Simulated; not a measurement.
Timings for LiC: PBE, G₀W₀@PBE and more

The system is a crystal of composition LiC. A run at the G₀W₀@PBE level (4 atoms, 6×6×6 k mesh) finished in 82 s, on one NVIDIA H100 GPU and 2 threads of an AMD EPYC 7R13 (Zen 3).

Cell: 4 atoms, space group Immm, edges of 4.031 Å, angles of 126.8°, 106.5° and 96.7°, 11.66 Å³ per atom. Single points, computed with an electronic-structure code. Settings: no spin polarisation.

Method       Basis                                k mesh  Gap (eV)  Pressure (GPa)  Largest force (eV/Å)  Correlation energy (eV/atom)  Wall time  Hardware                                            Notes
PBE          PAW, 420 eV                          6×6×6   3.37      1.2             0.653                 –                             1.1 s      4 threads, Arm Neoverse N1                          also forces, stress and fields on a grid
r²SCAN       PAW, 500 eV                          8×8×8   3.76      0.0             0.001                 –                             3.1 s      2 threads, AMD EPYC 7R13 (Zen 3)                    also forces, stress and bands on a path
HF           PAW, 420 eV                          6×6×6   10.81     0.2             2.332                 –                             2.2 min    1 × NVIDIA H100 + 2 threads, AMD EPYC 7R13 (Zen 3)  also forces, stress and bands on a path
HSE06        PAW, 420 eV                          6×6×6   4.73      −0.6            0.225                 –                             1.9 min    1 × NVIDIA H100 + 2 threads, AMD EPYC 7R13 (Zen 3)  also forces, stress and bands on a path
PBE0         PAW, 420 eV                          6×6×6   5.47      −0.6            0.260                 –                             1.9 min    1 × NVIDIA H100 + 2 threads, AMD EPYC 7R13 (Zen 3)  also forces, stress and bands on a path
RPA@PBE      norm-conserving potentials, 1116 eV  4×4×4   –         –               –                     −4.992                        7.5 min    1 × NVIDIA H100 + 2 threads, AMD EPYC 7R13 (Zen 3)  response to 325 eV, extrapolated
G₀W₀@PBE     PAW, 420 eV                          6×6×6   5.54      –               –                     –                             82 s       1 × NVIDIA H100 + 2 threads, AMD EPYC 7R13 (Zen 3)  345 empty bands; screening to 220 eV; contour deformation
G₀W₀@PBE0    PAW, 420 eV                          6×6×6   6.47      –               –                     –                             96 s       1 × NVIDIA H100 + 2 threads, AMD EPYC 7R13 (Zen 3)  345 empty bands; screening to 220 eV; contour deformation
G₀W₀@r²SCAN  PAW, 500 eV                          6×6×6   5.90      –               –                     –                             96 s       1 × NVIDIA H100 + 2 threads, AMD EPYC 7R13 (Zen 3)  634 empty bands; screening to 300 eV; contour deformation

No ratio to PBE is drawn for the higher levels, since the runs differ in hardware and settings. The gap is 1.36 eV wider with HSE06 than with PBE. The 5.54 eV of G₀W₀@PBE is a quasiparticle gap; its starting point has 3.37 eV.

The starting cell is the same as above. Relaxation of cell and atoms, run with an electronic-structure code. Settings: plane waves to 420 eV with PAW; a 6×6×6 k mesh; no spin polarisation. HSE06 took 2.7 min on 2 threads of an Arm Neoverse N1. Result: relaxed volume 11.60 Å³/atom, gap 4.75 eV.

Starting cell: 4 atoms, space group Immm, edges of 4.066 Å, angles of 126.5°, 106.8° and 96.6°, 11.99 Å³ per atom. Relaxations at fixed volume, computed with an electronic-structure code. Settings: an 8×8×8 k mesh; no spin polarisation. Each run used 4 threads of an Arm Neoverse V1.

Method     Basis        Gap (eV)  Wall time
RPBE-D4    PAW, 420 eV  3.37      4.2 s
r²SCAN-D4  PAW, 500 eV  3.81      8.6 s

No cost ratio is given, since the runs differ in settings.

The r²SCAN-D4 run was launched with:
    dft run input.yaml --threads 4 --pin off --max-ram 8192MiB --backend cpu --events-out ev --progress --plain --runs-dir out

Times are wall-clock times, each measured once on a host shared with other jobs, which makes it rough. Other jobs may have used the GPU too. The program was a development build of December 2026, and later builds may differ in speed. Gaps are read on the k mesh, which can miss the band edges. Results belong to these settings; their convergence is not shown here.
